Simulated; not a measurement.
# C2H7AlTe at 8 levels of theory: results, times and hardware

C2H7AlTe (SMILES C[CH2][AlH][TeH]) has 11 atoms, and is taken here as neutral and with spin multiplicity 1. A run at the CCSD(T)/def2-TZVPP level (252 basis functions) finished in 2.8 min, on 4 threads of an Arm Neoverse V2.

Neighbour distances include: Al–Te 2.53 Å, Al–C 1.96 Å, C–C 1.53 Å, Te–H 1.66 Å. Single points, computed with an electronic-structure code. Settings: core potential. Hardware for each run: 4 threads of an Arm Neoverse V2.

| Method | Basis | Energy (hartree) | Correlation energy (hartree) | HOMO–LUMO gap (eV) | Dipole (D) | Wall time | Notes |
| --- | --- | --- | --- | --- | --- | --- | --- |
| PBE-D4 | def2-TZVPP (252 functions) | −590.68917 | – | 3.81 | 1.33 | 2.3 s | also forces |
| r²SCAN-D4 | def2-TZVPP (252 functions) | −590.97395 | – | 4.32 | 1.42 | 4.3 s | also forces |
| B3LYP-D4 | def2-TZVPP (252 functions) | −591.08107 | – | 5.10 | 1.36 | 4.1 s | also forces |
| PBE0-D4 | def2-TZVPP (252 functions) | −590.74882 | – | 5.50 | – | 2.5 s |  |
| ωB97X-V | def2-TZVPP (252 functions) | −590.86817 | – | 9.49 | – | 7.5 s |  |
| B2PLYP | def2-TZVPP (252 functions) | −590.57124 | – | – | – | 5.5 s | 11 frozen orbitals |
| MP2 | def2-QZVPP (476 functions) | −589.90492 | −1.09114 | – | – | 19 s | 11 frozen orbitals |
| CCSD(T) | def2-TZVPP (252 functions) | −589.75069 | −0.94925 | – | – | 2.8 min | 11 frozen orbitals |

On like hardware and at like settings, r²SCAN-D4/def2-TZVPP took about 1.9 times as long as PBE-D4/def2-TZVPP, and B3LYP-D4/def2-TZVPP about 1.8 times. No ratio to PBE-D4/def2-TZVPP is drawn for the other higher levels, since the runs differ in settings.

The CCSD(T)/def2-TZVPP run was launched with `dft run in.yaml --threads 4 --pin off --events-out ev --progress --plain --max-ram 10444MiB`.

Times are wall-clock times, each measured once on a shared host, where other jobs can slow it. The program was a development build of December 2026, and later builds may differ in speed. Unless noted, its times include a search for a lower state from other starts. The results hold for the settings shown, and need not be converged.
